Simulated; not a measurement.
# What HF and r²SCAN cost for C5H6O2SSi

C5H6O2SSi (SMILES O=Cc1ccc(S[SiH3])o1) has 15 atoms, and is taken here as neutral and with spin multiplicity 1. A run at the r²SCAN-D4/def2-SVP level (164 basis functions) took 2.8 s, on 4 threads of an Arm Neoverse V2. Every run below took under ten seconds.

Neighbour distances include: Si–S 2.19 Å, C–S 1.72 Å, C–O 1.21 to 1.37 Å, C–C 1.38 to 1.44 Å. Single points, computed with an electronic-structure code. Hardware for each run: 4 threads of an Arm Neoverse V2.

| Method | Basis | Energy (hartree) | Wall time | Notes |
| --- | --- | --- | --- | --- |
| r²SCAN-D4 | def2-SVP (164 functions) | −1031.55082 | 2.8 s | no search from other starts |
| HF | STO-3G (59 functions) | −1016.95698 | 0.28 s |  |

No ratio is drawn from the two times, since the runs differ in settings.

The r²SCAN-D4/def2-SVP run was launched with `dft run input.yaml --threads 4 --pin off --max-ram 7830MiB --events-out events.jsonl --progress --plain --runs-dir runs`.

Times are wall-clock times, each measured once on a shared host, where other jobs can slow it. The times of the program are those of a development build of December 2026. Unless noted, its times include a search for a lower state from other starts. The results hold for the settings shown, and need not be converged.
